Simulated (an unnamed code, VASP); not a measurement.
How long does r²SCAN take for MgTi4P6O24?

The system is a periodic cell of composition MgTi4P6O24. A run at the r²SCAN level (35 atoms, 3×3×3 k mesh) took 60 s in the unnamed code, on 1 thread of an Intel Xeon 6975P-C (Granite Rapids).

Cell: 35 atoms, space group R-3, edges of 8.581 Å, angles of 60.6°, 12.93 Å³ per atom. Single points with forces, stress, populations and field gradients, run with the unnamed code. Settings: a 3×3×3 k mesh; no spin polarisation. Each run used 1 thread of an Intel Xeon 6975P-C (Granite Rapids).

Method  Basis        Gap (eV)  Pressure (GPa)  Largest force (eV/Å)  Wall time  Notes
PBE     PAW, 420 eV  2.48      0.3             0.272                 29 s
r²SCAN  PAW, 500 eV  2.82      −5.0            0.355                 60 s       also fields on a grid

No ratio is drawn from the two times, since the runs differ in settings.

The cell is the same as above. Single point with forces, stress and field gradients, run with VASP 6.6.1. Settings: plane waves to 580 eV with PAW (Mg, O, P, Ti_sv); a 3×3×3 k mesh; no spin polarisation. r²SCAN result: gap 2.84 eV, pressure −5.7 GPa, largest force 0.513 eV/Å.

The forces show that the atoms are well away from equilibrium.

The r²SCAN (unnamed code) run was launched with:
    dft run input.yaml --threads 1 --pin off --max-ram 2560MiB --backend cpu --events-out ev --progress --plain --runs-dir out

Each time is the wall time of a single run on a host shared with other jobs, which makes it rough. The times of the unnamed code are those of a development build of December 2026. Gaps are read on the k mesh, which can miss the band edges. The results hold for the settings shown, and need not be converged.
